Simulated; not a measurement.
# What PBE and CCSD(T) cost for Cs3H3

Cs3H3 has 6 atoms, and is taken here as neutral and with spin multiplicity 3, which need not be its ground state. A run at the CCSD(T)/def2-TZVPP level (150 basis functions) needed 2.3 min, on 4 threads of an Intel Xeon at 2.5 GHz, building on an earlier run. Every run below took under five minutes.

Neighbour distances: Cs–Cs 4.59 to 4.71 Å, Cs–H 2.76 to 2.90 Å. Single points, computed with an electronic-structure code. Settings: unrestricted; core potential; started from an earlier run. Each run used 4 threads of an Intel Xeon at 2.5 GHz.

| Method | Basis | Energy (hartree) | Correlation energy (hartree) | Wall time | Notes |
| --- | --- | --- | --- | --- | --- |
| BLYP-D4 | def2-TZVP (105 functions) | −62.03019 | – | 6.0 s | no search from other starts |
| PBE-D4 | def2-TZVP (105 functions) | −62.14249 | – | 4.1 s | no search from other starts |
| r²SCAN-D4 | def2-TZVP (105 functions) | −62.14655 | – | 8.5 s | no search from other starts |
| CAM-B3LYP-D4 | def2-TZVP (105 functions) | −62.01187 | – | 15 s | no search from other starts |
| PBE0-D4 | def2-TZVP (105 functions) | −62.10794 | – | 28 s |  |
| ωB97M-V | def2-TZVP (105 functions) | −61.86091 | – | 45 s | no search from other starts |
| B2PLYP | def2-TZVP (105 functions) | −61.83646 | – | 12 s | no frozen orbitals; no search from other starts |
| MP2 | def2-TZVP (105 functions) | −61.50360 | −0.34453 | 1.7 s | no frozen orbitals; no search from other starts |
| CCSD(T) | def2-TZVPP (150 functions) | −61.70081 | −0.53886 | 2.3 min | no frozen orbitals; no search from other starts |

No ratio to PBE-D4/def2-TZVP is drawn for the higher levels, because of different settings or a start from an earlier run.

The CCSD(T)/def2-TZVPP run was launched with `dft run in.yaml --threads 4 --pin off --events-out ev --progress --plain --max-ram 3916MiB`.

Times are wall-clock times, each measured once on a host shared with other jobs, which makes it rough. The program was a development build of December 2026, and later builds may differ in speed. Unless noted, its times include a search for a lower state from other starts. The results hold for the settings shown, and need not be converged.
